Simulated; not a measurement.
# The cost of calculations on Mg3CdO4

The system is a periodic cell of composition Mg3CdO4. A run at the HSE06 level (64 atoms, 1×1×1 k mesh) took 19 s, on one NVIDIA GB300 GPU and 8 threads of an Arm Neoverse V2. Every run below took under a minute.

Cell: 64 atoms, space group P1, edges of 8.730 Å, angles of 90°, 10.40 Å³ per atom. Single point with forces, populations and analysis of states, run with an electronic-structure code. Settings: plane waves to 420 eV with PAW; a 1×1×1 k mesh; no spin polarisation. HSE06 took 19 s on one NVIDIA GB300 GPU and 8 threads of an Arm Neoverse V2. Result: gap 3.34 eV, largest force 0.159 eV/Å.

Starting cell: 64 atoms, space group P1, edges of 8.667 Å, angles of 90°, 10.17 Å³ per atom. Relaxation of the atoms and part of the cell, run with an electronic-structure code. Further output: populations. Settings: plane waves to 420 eV with PAW; a 1×1×1 shifted k mesh; no spin polarisation; symmetry off. PBEsol took 9.6 s on one NVIDIA GB300 GPU and 8 threads of an Arm Neoverse V2. Result: relaxed volume 10.40 Å³/atom, gap 2.86 eV.

Each time is the wall time of a single run on a shared host, where other jobs can slow it. Other jobs may have used the GPU too. The times of the program are those of a development build of December 2026. Gaps are read on the k mesh, which can miss the band edges. The 1×1×1 mesh is coarse, and a denser one would cost more. The results hold for the settings shown, and need not be converged.
